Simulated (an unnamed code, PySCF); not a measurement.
# C3H9O at 4 levels of theory: results, times and hardware

C3H9O (SMILES C[O+](C)C) has 13 atoms, and is taken here with a charge of +1 and with spin multiplicity 1. An NMR calculation at the PBE0/pcSseg-1 level (113 basis functions) took 4.9 s in PySCF, on 1 thread of an Arm Neoverse V2.

Neighbour distances at the start: C–O 1.48 Å, C–H 1.10 to 1.11 Å. Geometry optimisations, run with the unnamed code. Settings: def2-SVP (101 functions). Each run used 1 thread of an Arm Neoverse V2.

| Method | Energy (hartree) |
| --- | --- |
| r²SCAN-D4 | −194.38387 |
| PBE0-D4 | −194.27844 |

Another geometry was used too. Neighbour distances: C–O 1.46 Å, C–H 1.10 Å. NMR calculations, computed with PySCF 2.14.0 (with in-house routines). Settings: pcSseg-1 (113 functions); density fitting. Each one ran with 1 thread of an Arm Neoverse V2.

| Method | Mean C shielding (ppm) | Mean H shielding (ppm) | HOMO–LUMO gap (eV) | Wall time |
| --- | --- | --- | --- | --- |
| BP86 | 98.8 | 26.90 | 7.67 | 7.9 s |
| PBE0 | 105.8 | 26.91 | 10.48 | 4.9 s |

At the same numerical settings on the same kind of machine, PBE0 took about 0.62 times as long as BP86. A ratio under one can come from fewer iterations or a quieter host.

The PBE0-D4/def2-SVP run was launched with `dft run input.yaml --threads 1 --pin off --max-ram 2560MiB --backend cpu --events-out ev --progress --plain --runs-dir out`.

Times are wall-clock times, each measured once on a host shared with other jobs, which makes it rough. The results hold for the settings shown, and need not be converged.
